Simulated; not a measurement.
# What r²SCAN and CCSD(T) cost for AlSiAsH

AlSiAsH (SMILES [Al]1[SiH]=[As]1) has 4 atoms, and is taken here as neutral and with spin multiplicity 2. A run at the CCSD(T)/def2-SVP level (73 basis functions) finished in 11 s, on 1 thread of an Intel Xeon 6975P-C (Granite Rapids).

Neighbour distances: Si–As 2.27 Å, Al–As 2.41 Å, Al–Si 2.33 Å, Si–H 1.51 Å. Single points, run with an electronic-structure code. Settings: unrestricted. Each one ran with 1 thread of an Intel Xeon 6975P-C (Granite Rapids).

| Method | Basis | Energy (hartree) | Correlation energy (hartree) | Dipole (D) | Wall time | Notes |
| --- | --- | --- | --- | --- | --- | --- |
| PBE0 | def2-TZVPD (149 functions) | −2767.87077 | – | 1.48 | 16 s | also forces |
| MP2 | def2-TZVPP (146 functions) | −2766.02021 | −0.41412 | – | 18 s | 19 frozen orbitals |
| CCSD(T) | def2-SVP (73 functions) | −2765.53890 | −0.39706 | – | 11 s | 19 frozen orbitals |

No ratio to PBE0/def2-TZVPD is drawn for MP2/def2-TZVPP or CCSD(T)/def2-SVP, since the runs differ in settings. ⟨S²⟩ of the unrestricted determinant reaches 0.97, against 0.75 for a pure spin state.

Another geometry was used too. Neighbour distances: Si–As 2.28 Å, Al–As 2.40 Å, Al–Si 2.50 Å, Si–H 1.50 Å. Single point, computed with an electronic-structure code. Settings: def2-SVP (73 functions); unrestricted; no search from other starts. r²SCAN-D4 took 3.3 s on 1 thread of an Intel Xeon 6975P-C (Granite Rapids). Result: energy −2767.85913 hartree.

The CCSD(T)/def2-SVP run was launched with `dft run input.yaml --threads 1 --pin off --max-ram 2610MiB --events-out events.jsonl --progress --plain --runs-dir runs`.

Times are wall-clock times, each measured once on a shared host, where other jobs can slow it. The program was a development build of December 2026, and later builds may differ in speed. Unless noted, its times include a search for a lower state from other starts. Results belong to these settings; their convergence is not shown here.
